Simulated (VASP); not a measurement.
# HfC (Fm-3m) in VASP: a series of runs

Aim: see how the results for HfC move with the level of theory and the settings. Levels: PBEsol, PBEsol+U. Tasks: elastic constants, density of states.

Program: VASP 6.6.1. These are calculated values, not measurements. Logs are shortened: lines on timing, memory, paths and dates and some standing lists are left out, and cuts for length are marked.

### 1 Starting point

Symmetry: Fm-3m, No. 225, cubic system. Conventional cell: a = 4.650 Å, b = 4.650 Å, c = 4.650 Å, α = 90.00°, β = 90.00°, γ = 90.00°. Around Hf (site symmetry m-3m) lie 6 C at 2.33 Å. C (site symmetry m-3m) has 6 Hf at 2.33 Å as nearest neighbours.

### 2 Elastic constants, PBEsol

File INCAR:

```
PREC = Accurate
ENCUT = 600
EDIFF = 1E-8
ISMEAR = -1
SIGMA = 0.05
LREAL = F
LASPH = T
NELM = 100
ALGO = Normal
ISIF = 3
LWAVE = F
LCHARG = T
GGA = PS
NBANDS = 14
IBRION = 6
NFREE = 2
POTIM = 0.015
NSW = 1
```

File KPOINTS:

```
regular mesh
0
Gamma
  7 7 7
```

File POSCAR:

```
HfC
1.0
    0.0000000000      2.3250000000      2.3250000000
    2.3250000000      0.0000000000      2.3250000000
    2.3250000000      2.3250000000      0.0000000000
Hf C
1 1
Direct
    0.5000000000      0.5000000000      0.5000000000
    0.0000000000      0.0000000000      0.0000000000
```

Potentials or basis: VASP PAW PBE potentials, release 64 (Hf_pv, C).

Started as:

```
cat potpaw_PBE.64/Hf_pv/POTCAR potpaw_PBE.64/C/POTCAR > POTCAR
mpirun -np 1 vasp_std > vasp.out
```

OUTCAR:

```text
PREC = Accurate
   ENCUT = 600
   EDIFF = 1E-8
   ISMEAR = -1
   LREAL = F
   LASPH = T
   NELM = 100
   ISIF = 3
   GGA = PS
   IBRION = 6
   NFREE = 2
   POTIM = 0.015
   NSW = 1

 ion  position               nearest neighbor table
   1  0.500  0.500  0.500-   2 2.33   2 2.33   2 2.33   2 2.33   2 2.33   2 2.33
   2  0.000  0.000  0.000-   1 2.33   1 2.33   1 2.33   1 2.33   1 2.33   1 2.33

  LATTYP: Found a face centered cubic cell.
 ALAT       =     4.6500000000

  Lattice vectors:

 A1 = (   0.0000000000,   2.3250000000,   2.3250000000)
 A2 = (   2.3250000000,   0.0000000000,   2.3250000000)
 A3 = (   2.3250000000,   2.3250000000,   0.0000000000)

Analysis of symmetry for initial positions (statically):
=====================================================================
 Subroutine PRICEL returns:
 Original cell was already a primitive cell.

 Routine SETGRP: Setting up the symmetry group for a
 face centered cubic supercell.

 Subroutine GETGRP returns: Found 48 space group operations
 (whereof 48 operations were pure point group operations)
 out of a pool of 48 trial point group operations.

The static configuration has the point symmetry O_h .

Analysis of symmetry for dynamics (positions and initial velocities):
=====================================================================
 Subroutine PRICEL returns:
 Original cell was already a primitive cell.

 Routine SETGRP: Setting up the symmetry group for a
 face centered cubic supercell.

 Subroutine GETGRP returns: Found 48 space group operations
 (whereof 48 operations were pure point group operations)
 out of a pool of 48 trial point group operations.

The dynamic configuration has the point symmetry O_h .

 Subroutine INISYM returns: Found 48 space group operations
 (whereof 48 operations are pure point group operations),
 and found     1 'primitive' translations

----------------------------------------------------------------------------------------

                                     Primitive cell

  volume of cell :      25.1362

  direct lattice vectors                    reciprocal lattice vectors
     0.000000000  2.325000000  2.325000000    -0.215053763  0.215053763  0.215053763
     2.325000000  0.000000000  2.325000000     0.215053763 -0.215053763  0.215053763
     2.325000000  2.325000000  0.000000000     0.215053763  0.215053763 -0.215053763

  length of vectors
     3.288046533  3.288046533  3.288046533     0.372484045  0.372484045  0.372484045

  position of ions in fractional coordinates (direct lattice)
     0.500000000  0.500000000  0.500000000
     0.000000000  0.000000000  0.000000000

  ion indices of the primitive-cell ions
   primitive index   ion index
                 1           1
                 2           2

----------------------------------------------------------------------------------------

 KPOINTS: regular mesh

Automatic generation of k-mesh.
 Grid dimensions read from file:
 generate k-points for:    7    7    7

 Generating k-lattice:

  Cartesian coordinates                     Fractional coordinates (reciprocal lattice)
    -0.030721966  0.030721966  0.030721966     0.142857143  0.000000000  0.000000000
     0.030721966 -0.030721966  0.030721966     0.000000000  0.142857143  0.000000000
[... 105 lines left out ...]
------------------------ aborting loop because EDIFF is reached ----------------------------------------

  FORCE on cell =-STRESS in cart. coord.  units (eV):
  Direction    XX          YY          ZZ          XY          YZ          ZX
  --------------------------------------------------------------------------------------
  -------------------------------------------------------------------------------------
  Total       -1.0982877     -1.0982877     -1.0982877      0.0000000      0.0000000      0.0000000
  in kB      -70.0048014    -70.0048014    -70.0048014      0.0000000      0.0000000      0.0000000
  external PRESSURE =     -70.0048014 kB  Pullay stress =       0.0000000 kB
[... 89 lines left out ...]
  FREE ENERGIE OF THE ION-ELECTRON SYSTEM (eV)
  ---------------------------------------------------
  free  energy   TOTEN  =       -22.1822859975 eV

  energy  without entropy=      -22.1784003040  energy(sigma->0) =      -22.18034315

[... ionic steps 4 to 14 ...]

--------------------------------------- Ionic step       15  -------------------------------------------

 number of electron      14.0000000 magnetization

------------------------ aborting loop because EDIFF is reached ----------------------------------------
[... 67 lines left out ...]
--------------------------------------- Ionic step       17  -------------------------------------------

 number of electron      14.0000001 magnetization

 Free energy of the ion-electron system (eV)
  ---------------------------------------------------
  ext. energy  EPLUGINS =         0.00000000
  ---------------------------------------------------
  free energy    TOTEN  =       -22.17333532 eV

  energy without entropy =      -22.16867158  energy(sigma->0) =      -22.17100345

 E-fermi :   5.7001     XC(G=0): -12.4198

 val. band max:        5.6872665621   @ k =   0.1429   0.1429   0.0000
 cond. band min:       6.2314959144   @ k =   0.0000  -0.4286   0.4286
 fundamental gap:      0.5442293523
 Fermi energy:         5.7000749735

 k-point     1 :       0.0000    0.0000    0.0000
  band No.  band energies     occupation
      1     -23.6971      2.00000
      2     -23.6970      2.00000
      3     -23.6970      2.00000
      4      -6.4794      2.00000
      5       6.8129      0.00000
      6       6.8129      0.00000
      7       6.8325      0.00000
      8       7.1495      0.00000
      9       7.1761      0.00000
     10       7.1761      0.00000
     11       9.1690      0.00000
     12       9.1770      0.00000
     13      12.6380      0.00000
     14      16.7492      0.00000
[... 377 lines left out ...]
      1     -24.3300      2.00000
      2     -23.8611      2.00000
      3     -23.7859      2.00000
      4      -2.9979      2.00000
      5       0.1830      2.00000
      6       2.9857      2.00000
      7       3.0443      2.00000
      8      10.1642      0.00000
      9      10.8485      0.00000
     10      11.0744      0.00000
     11      14.1401      0.00000
     12      16.0102      0.00000
     13      16.8371      0.00000
     14      19.1945      0.00000

 [... further k-points ...]
[... 5 lines left out ...]
  --------------------------------------------------------------------------------------
  -------------------------------------------------------------------------------------
  Total       -1.0889196     -1.0998654     -1.0998654     -0.0000000      0.0000000      0.0000000
  in kB      -69.4076817    -70.1053635    -70.1053635     -0.0000000      0.0000000      0.0000000
  external PRESSURE =     -69.8728029 kB  Pullay stress =       0.0000000 kB
[... 17 lines left out ...]
  FREE ENERGIE OF THE ION-ELECTRON SYSTEM (eV)
  ---------------------------------------------------
  free  energy   TOTEN  =       -22.1733353215 eV

  energy  without entropy=      -22.1686715752  energy(sigma->0) =      -22.17100345

 INTERNAL STRAIN TENSORS FROM STRAINED CELLS
 ============================================

 INTERNAL STRAIN TENSOR FOR ION    1 for displacements in x,y,z  (eV/Angst):
          X           Y           Z          XY          YZ          ZX
  --------------------------------------------------------------------------------
  x    -0.00000     0.00000     0.00000     0.00000     0.00000    -0.00000
  y     0.00000     0.00000    -0.00000    -0.00000     0.00000     0.00000
  z    -0.00000    -0.00000    -0.00000    -0.00000    -0.00000     0.00000

 INTERNAL STRAIN TENSORS FROM DISPLACED ATOMS
 ============================================

 INTERNAL STRAIN TENSOR FOR ION    1 for displacements in x,y,z  (eV/Angst):
          X           Y           Z          XY          YZ          ZX
  --------------------------------------------------------------------------------
  x     0.00000     0.00000     0.00000     0.00000     0.00000     0.00000
  y     0.00000     0.00000     0.00000     0.00000     0.00000     0.00000
  z     0.00000     0.00000     0.00000     0.00000     0.00000     0.00000

 INTERNAL STRAIN TENSOR FOR ION    2 for displacements in x,y,z  (eV/Angst):
          X           Y           Z          XY          YZ          ZX
  --------------------------------------------------------------------------------
  x     0.00000     0.00000     0.00000     0.00000     0.00000     0.00000
  y     0.00000     0.00000     0.00000     0.00000     0.00000     0.00000
  z     0.00000     0.00000     0.00000     0.00000     0.00000     0.00000

 Eigenvectors and eigenvalues of the dynamical matrix
 ----------------------------------------------------

   1 f  =   13.131604 THz    82.508300 2PiTHz  438.023153 cm-1    54.307925 meV
             X         Y         Z           dx          dy          dz
      2.325000  2.325000  2.325000     0.000000    0.251165    0.000000
      0.000000  0.000000  0.000000     0.000000   -0.967944    0.000000
[... 21 lines left out ...]
   6 f/i=    0.000933 THz     0.005859 2PiTHz    0.031107 cm-1     0.003857 meV
             X         Y         Z           dx          dy          dz
      2.325000  2.325000  2.325000     0.000000    0.000000    0.967944
      0.000000  0.000000  0.000000     0.000000    0.000000    0.251165

--------------------------------------------------------------------------------------------------------

 ELASTIC MODULI CONTR FROM IONIC RELAXATION (kBar)
 Direction    XX          YY          ZZ          XY          YZ          ZX
 --------------------------------------------------------------------------------
 XX           0.0000      0.0000      0.0000      0.0000      0.0000      0.0000
 YY           0.0000      0.0000      0.0000      0.0000      0.0000      0.0000
 ZZ           0.0000      0.0000      0.0000      0.0000      0.0000      0.0000
 XY           0.0000      0.0000      0.0000      0.0000      0.0000      0.0000
 YZ           0.0000      0.0000      0.0000      0.0000      0.0000      0.0000
 ZX           0.0000      0.0000      0.0000      0.0000      0.0000      0.0000
 --------------------------------------------------------------------------------

 TOTAL ELASTIC MODULI (kBar)
 Direction    XX          YY          ZZ          XY          YZ          ZX
 --------------------------------------------------------------------------------
 XX        4629.2642   1180.4823   1180.4823      0.0000     -0.0000      0.0000
 YY        1180.4823   4629.2642   1180.4823      0.0000      0.0000      0.0000
 ZZ        1180.4823   1180.4823   4629.2642      0.0000      0.0000      0.0000
 XY           0.0000      0.0000      0.0000   1578.7009     -0.0000      0.0000
 YZ          -0.0000      0.0000      0.0000     -0.0000   1578.7009      0.0000
 ZX           0.0000      0.0000      0.0000      0.0000      0.0000   1578.7009
 --------------------------------------------------------------------------------
```

It took 8 min on 1 thread of AMD EPYC 7R43 (Zen 3), shared host; peak memory 0.18 GiB.

What came out:

* Elastic constants C11, C12, C44: 456, 111, 158 GPa
* Voigt bulk modulus: 226 GPa
* Highest phonon frequency at Γ, LO-TO splitting left out: 438 cm⁻¹

Phonon frequencies in cm⁻¹ (negative: imaginary):
```tsv
q point	frequencies
(0.000, 0.000, 0.000)	0 0 0 438 438 438
```

Elastic tensor in Voigt notation (GPa, in the Cartesian axes of the cell as first typed):
```
456 111 111   0   0   0
111 456 111   0   0   0
111 111 456   0   0   0
  0   0   0 158   0   0
  0   0   0   0 158   0
  0   0   0   0   0 158
```

Clamped-ion elastic tensor (GPa):
```
456 111 111   0   0   0
111 456 111   0   0   0
111 111 456   0   0   0
  0   0   0 158   0   0
  0   0   0   0 158   0
  0   0   0   0   0 158
```

Note on the elastic constants: the cell is under a tension of 7.0 GPa (a pressure of −7.0 GPa), the mean of the first three numbers on OUTCAR's first "in kB" line. VASP's IBRION = 6 tables leave the pressure out of the nine constants of the upper-left block (C11, C12, …, C33). This is a convention, and it matters only for a stressed cell: the moduli and the test of stability need the slopes of stress against strain, which include it. So 7.0 GPa was taken from those nine, and the others, such as C44, are unchanged. That makes C11 456 GPa in place of 463, and the Voigt bulk modulus 226 GPa in place of 233. The table in the OUTCAR excerpt is as VASP printed it.

Caveat: the cell is under stress, which shifts elastic constants; the PAW data sets were made with another functional, which shifts forces and pressure a little.

### 3 Elastic constants, PBEsol

File INCAR:

```
SYSTEM = HfC
ALGO = Normal
EDIFF = 1E-8
ENCUT = 600
GGA = PS
IBRION = 6
ISIF = 3
ISMEAR = -1
LASPH = .TRUE.
LCHARG = .FALSE.
LREAL = .FALSE.
LWAVE = .FALSE.
NELM = 60
NFREE = 2
NSW = 1
POTIM = 0.015
PREC = Accurate
SIGMA = 0.05
```

File KPOINTS:

```
k-points
0
G
  7 7 7
  0 0 0
```

POSCAR is that of step 2.

Potentials or basis: VASP PAW PBE potentials, release 64 (Hf_pv, C).

Started as:

```
cat potpaw_PBE.64/Hf_pv/POTCAR potpaw_PBE.64/C/POTCAR > POTCAR
mpirun -np 1 vasp_std > vasp.out
```

Run time: 2.4 min. Hardware: 1 thread of Intel Xeon 6975P-C (Granite Rapids), shared host; peak memory 0.21 GiB.

It converged, with:

```yaml
Elastic_constants_C11_C12_C44: 456, 111, 158 GPa
Voigt_bulk_modulus: 226 GPa
Highest_phonon_frequency_at_Γ_LO-TO_splitting_left_out: 438 cm⁻¹
```

Phonon frequencies in cm⁻¹ (negative: imaginary):
| q point | frequencies |
| --- | --- |
| (0.000, 0.000, 0.000) | 0 0 0 438 438 438 |

Elastic tensor in Voigt notation (GPa, in the Cartesian axes of the cell as first typed):
```
456 111 111   0   0   0
111 456 111   0   0   0
111 111 456   0   0   0
  0   0   0 158   0   0
  0   0   0   0 158   0
  0   0   0   0   0 158
```

Clamped-ion elastic tensor (GPa):
```
456 111 111   0   0   0
111 456 111   0   0   0
111 111 456   0   0   0
  0   0   0 158   0   0
  0   0   0   0 158   0
  0   0   0   0   0 158
```

Note on the elastic constants: here the cell is under a tension of 7.0 GPa (a pressure of −7.0 GPa), so 7.0 GPa was taken from the nine constants of the upper-left block (C11, C12, …, C33). That makes C11 456 GPa in place of 463, and the Voigt bulk modulus 226 GPa in place of 233.

Caveat: the cell is under stress, which shifts elastic constants; the PAW data sets were made with another functional, which shifts forces and pressure a little. The run has no spin-orbit coupling, so splittings on Hf are missing.

### 4 Density of states, PBEsol+U

POSCAR is that of step 3.

File INCAR.step1:

```
SYSTEM = HfC
  ALGO = Normal
  EDIFF = 1E-7
  ENCUT = 520
  GGA = PS
  ISIF = 2
  ISMEAR = -1
  LASPH = .True.
  LCHARG = .True.
  LDAU = .True.
  LDAUJ = 0 0
  LDAUL = 2 -1
  LDAUPRINT = 1
  LDAUTYPE = 2
  LDAUU = 6 0
  LMAXMIX = 4
  LREAL = .False.
  LWAVE = .False.
  NBANDS = 14
  NELM = 150
  PREC = Accurate
  SIGMA = 0.05
```

File KPOINTS.step1:

```
k-points
0
Gamma
  10 10 10
  0 0 0
```

File INCAR.step2:

```
SYSTEM = HfC
  ALGO = Normal
  EDIFF = 1E-7
  ENCUT = 520
  GGA = PS
  ICHARG = 11
  ISIF = 2
  ISMEAR = -5
  LASPH = .True.
  LCHARG = .False.
  LDAU = .True.
  LDAUJ = 0 0
  LDAUL = 2 -1
  LDAUPRINT = 1
  LDAUTYPE = 2
  LDAUU = 6 0
  LMAXMIX = 4
  LORBIT = 11
  LREAL = .False.
  LWAVE = .False.
  NBANDS = 14
  NEDOS = 2001
  NELM = 150
  PREC = Accurate
  SIGMA = 0.05
```

File KPOINTS.step2:

```
k-points
0
Gamma
  15 15 15
  0 0 0
```

Started as:

```
cat potpaw_PBE.64/Hf_pv/POTCAR potpaw_PBE.64/C/POTCAR > POTCAR
cp INCAR.step1 INCAR
cp KPOINTS.step1 KPOINTS
mpirun -np 1 vasp_std > vasp.out
cp INCAR.step2 INCAR
cp KPOINTS.step2 KPOINTS
mpirun -np 1 vasp_std > vasp.out
```

Run time: 12 s. Hardware: 1 thread of Intel Xeon 6975P-C (Granite Rapids), shared host; peak memory 0.16 GiB.

It converged, with:

| Quantity | Value |
| --- | --- |
| Valence electrons inside the program's atomic spheres | Hf 8.48; C 2.42 |

Levels at points of the mesh, in eV from the Fermi level:
```
           k point  band 3  band 4  band 5  band 6  band 7  band 8  band 9  band 10  band 11  band 12
(0.00, 0.00, 0.00)  -30.81  -12.76    0.78    0.78    0.78    2.12    2.12     2.12     3.75     3.75
```

States per cell in windows of 1 eV (zero at the Fermi level; states under -8 eV left out):
```
from (eV)  total  Hf1_d  C2_p  Hf1_p  Hf1_s  C2_s  C2_d
     -8.0   0.00   0.00  0.00   0.00   0.00  0.00  0.00
     -7.0   0.03   0.00  0.01   0.00   0.01  0.00  0.00
     -6.0   0.39   0.06  0.07   0.02   0.06  0.01  0.00
     -5.0   0.86   0.13  0.18   0.07   0.10  0.02  0.00
     -4.0   0.62   0.08  0.15   0.12   0.04  0.01  0.00
     -3.0   2.59   0.67  0.69   0.31   0.01  0.01  0.00
     -2.0   1.12   0.27  0.33   0.11   0.01  0.00  0.00
     -1.0   0.36   0.06  0.12   0.04   0.00  0.00  0.00
      0.0   0.22   0.07  0.05   0.01   0.00  0.00  0.00
      1.0   0.38   0.16  0.05   0.01   0.00  0.00  0.00
      2.0   0.57   0.28  0.06   0.01   0.01  0.01  0.00
      3.0   0.79   0.40  0.08   0.01   0.01  0.01  0.00
      4.0   0.87   0.50  0.07   0.02   0.01  0.01  0.00
      5.0   1.38   0.89  0.10   0.03   0.02  0.02  0.00
      6.0   1.86   1.27  0.13   0.03   0.05  0.03  0.00
      7.0   1.83   1.13  0.13   0.09   0.10  0.07  0.00
```

Eigenvalues of the final occupation matrices:
```csv
site,spin,trace,eigenvalues
site 1 d,1,0.73,0.10 0.10 0.10 0.22 0.22
site 1 d,2,0.73,0.10 0.10 0.10 0.22 0.22
```

Caveat: the PAW data sets were made with another functional, which shifts forces and pressure a little; U without spin polarisation on a metal has little footing; the U is typed as a test and isn't derived for this compound; tetrahedron occupations give inexact forces and stress in metals. Spin-orbit coupling is left out, which matters for the levels of Hf.
